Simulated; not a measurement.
# CH4ClFGe at 2 levels of theory: results, times and hardware

CH4ClFGe has 8 atoms, and is taken here as neutral and with spin multiplicity 1. A geometry optimisation at the PBE0/def2-SVP level (98 basis functions) finished in 49 s, on 2 threads of an Arm Neoverse V2. Every run below took under a minute.

Neighbour distances at the start: Ge–Cl 2.20 Å, Ge–C 1.99 Å, F–H 0.92 Å, C–H 1.10 Å. No bond of normal length joins CH3ClGe and HF, which come within 2.75 Å. Geometry optimisation, computed with an electronic-structure code. Settings: def2-SVP (98 functions). PBE0 took 49 s on 2 threads of an Arm Neoverse V2. Result: energy −2676.52382 hartree, dipole 1.45 D.

Neighbour distances at the start: Ge–Cl 2.23 Å, Ge–C 2.00 Å, F–H 0.93 Å, C–H 1.11 Å. No bond of normal length joins CH3ClGe and HF, which come within 2.75 Å. Geometry optimisation, run with an electronic-structure code. Settings: def2-SVP (98 functions). PBE-D4 took 38 s on 2 threads of an Arm Neoverse V2. Result: energy −2676.43271 hartree, dipole 1.38 D.

The PBE0 run was launched with `dft run input.yaml --threads 2 --pin off --max-ram 3072MiB --backend cpu --events-out ev --progress --plain --runs-dir out`.

Times are wall-clock times, each measured once on a shared host, where other jobs can slow it. The program was a development build of December 2026, and later builds may differ in speed. Unless noted, its times include a search for a lower state from other starts. Results belong to these settings; their convergence is not shown here.
